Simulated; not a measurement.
# CH6BNSZn: results and run times by method

CH6BNSZn (SMILES B[S][Zn][CH2]N) has 11 atoms, and is taken here as neutral and with spin multiplicity 1. A run at the CCSD(T)/def2-TZVPP level (283 basis functions) needed 4.5 s, on one NVIDIA H100 GPU and 2 threads of an AMD EPYC 7R13 (Zen 3). Every run below took under ten seconds.

Neighbour distances include: Zn–S 2.20 Å, Zn–C 1.98 Å, B–S 1.77 Å, C–N 1.46 Å. Single points, run with an electronic-structure code. Each one ran with one NVIDIA H100 GPU and 2 threads of an AMD EPYC 7R13 (Zen 3).

| Method | Basis | Energy (hartree) | Correlation energy (hartree) | HOMO–LUMO gap (eV) | Dipole (D) | Wall time | Notes |
| --- | --- | --- | --- | --- | --- | --- | --- |
| LDA | def2-TZVPP (283 functions) | −2293.60068 | – | 2.84 | – | 1.8 s |  |
| BLYP-D4 | def2-TZVPP (283 functions) | −2299.03348 | – | 2.99 | – | 2.4 s |  |
| B97M-V | def2-TZVPP (283 functions) | −2298.53345 | – | 3.43 | – | 3.4 s |  |
| r²SCAN-D4 | def2-TZVPP (283 functions) | −2298.87705 | – | 3.39 | 1.41 | 2.2 s | also forces |
| HSE06-D4 | def2-TZVPP (283 functions) | −2298.44078 | – | 4.18 | – | 4.2 s |  |
| PBE0-D4 | def2-TZVPP (283 functions) | −2298.45745 | – | 4.95 | – | 2.8 s |  |
| ωB97X-V | def2-TZVPP (283 functions) | −2298.72310 | – | 9.33 | – | 3.0 s |  |
| PBE-QIDH | def2-TZVPP (283 functions) | −2298.09942 | – | – | – | 3.3 s | 17 frozen orbitals |
| MP2 | def2-QZVPP (521 functions) | −2297.22652 | −1.26538 | – | – | 3.8 s | 17 frozen orbitals |
| RPA@PBE | def2-TZVPP (283 functions) | −2297.58890 | −1.77114 | – | – | 4.2 s | 17 frozen orbitals |
| CCSD(T) | def2-TZVPP (283 functions) | −2297.12502 | −1.22230 | – | – | 4.5 s | 17 frozen orbitals |

No ratio to LDA/def2-TZVPP is drawn for the higher levels, because of different settings or a GPU on a shared host.

The CCSD(T)/def2-TZVPP run was launched with `dft run in.yaml --threads 2 --pin off --events-out ev --progress --plain --max-ram 22528MiB --backend cuda --devices 0, --max-vram 18GiB`.

Each time is the wall time of a single run on a host shared with other jobs, which makes it rough. Other jobs may have used the GPU too. The program was a development build of December 2026, and later builds may differ in speed. Unless noted, its times include a search for a lower state from other starts. Results belong to these settings; their convergence is not shown here.
